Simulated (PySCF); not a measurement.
What PBE and CCSD(T) cost for MoHF5

MoHF5 has 7 atoms, and is taken here as neutral and with spin multiplicity 1. A run at the CCSD(T)/def2-SVP level (106 basis functions) needed 4.9 min in PySCF, on 2 threads of an Intel Xeon Platinum 8175M (Skylake). Every run below took under ten minutes.

Neighbour distances: Mo–F 1.82 to 1.83 Å, Mo–H 1.66 Å. Single points, computed with PySCF 2.14.0. Settings: density fitting; core potential. Each run used 2 threads of an Intel Xeon Platinum 8175M (Skylake).

Method     Basis                       Energy (hartree)  Correlation energy (hartree)  HOMO–LUMO gap (eV)  Dipole (D)  Wall time  Notes
PBE-D4     def2-TZVPP (225 functions)  −568.01046        –                             3.04                0.52        30 s
SVWN5      def2-TZVPP (225 functions)  −565.19356        –                             2.91                0.62        26 s
r²SCAN-D4  def2-TZVPP (225 functions)  −568.27739        –                             3.41                0.59        43 s
B3LYP-D4   def2-TZVPP (225 functions)  −568.44346        –                             4.95                0.77        18 s
PBE0-D4    def2-TZVPP (225 functions)  −567.91939        –                             5.41                0.81        18 s
ωB97M-V    def2-TZVPP (225 functions)  −568.18332        –                             10.08               0.90        1.8 min
PBE-QIDH   def2-TZVPP (225 functions)  −567.75993        –                             –                   –           22 s       6 frozen orbitals
MP2        def2-TZVPP (225 functions)  −567.38869        −1.80284                      –                   –           7.2 s      6 frozen orbitals
CCSD(T)    def2-SVP (106 functions)    −566.26972        −1.36716                      –                   –           4.9 min    6 frozen orbitals

At the same numerical settings on the same kind of machine, ωB97M-V/def2-TZVPP took about 3.6 times as long as PBE-D4/def2-TZVPP, PBE-QIDH/def2-TZVPP about 0.73 times and MP2/def2-TZVPP about 0.24 times. A ratio under one can come from fewer iterations or a quieter host. No ratio to PBE-D4/def2-TZVPP is drawn for CCSD(T)/def2-SVP, since the runs differ in settings.

The CCSD(T)/def2-SVP run was launched with:
    python input.py

Each time is the wall time of a single run on a host shared with other jobs, which makes it rough. Results belong to these settings; their convergence is not shown here.
